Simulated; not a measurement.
# The cost of calculations on C4H6BClSi

C4H6BClSi (SMILES [SiH3]C1=C(Cl)BC=C1) has 13 atoms, and is taken here as neutral and with spin multiplicity 1. A run at the r²SCAN-D4/def2-SVP level (136 basis functions) finished in 9.0 s, on 2 threads of an Intel Xeon at 2.5 GHz (Skylake/Cascade Lake).

Neighbour distances include: C–Cl 1.72 Å, Si–C 1.88 Å, C–C 1.34 to 1.49 Å, B–C 1.56 to 1.58 Å. Single points, computed with an electronic-structure code. Each run used 2 threads of an Intel Xeon at 2.5 GHz (Skylake/Cascade Lake).
- r²SCAN-D4 (def2-SVP, 136 functions; no search from other starts): 9.0 s; energy −929.97179 hartree, HOMO–LUMO gap 1.56 eV
- HF (STO-3G, 49 functions): 1.5 s; energy −917.61050 hartree

No ratio is drawn from the two times, since the runs differ in settings.

The r²SCAN-D4/def2-SVP run was launched with `dft run input.yaml --threads 2 --pin off --max-ram 5220MiB --events-out events.jsonl --progress --plain --runs-dir runs`.

Times are wall-clock times, each measured once on a shared host, where other jobs can slow it. The program was a development build of December 2026, and later builds may differ in speed. Unless noted, its times include a search for a lower state from other starts. The results hold for the settings shown, and need not be converged.
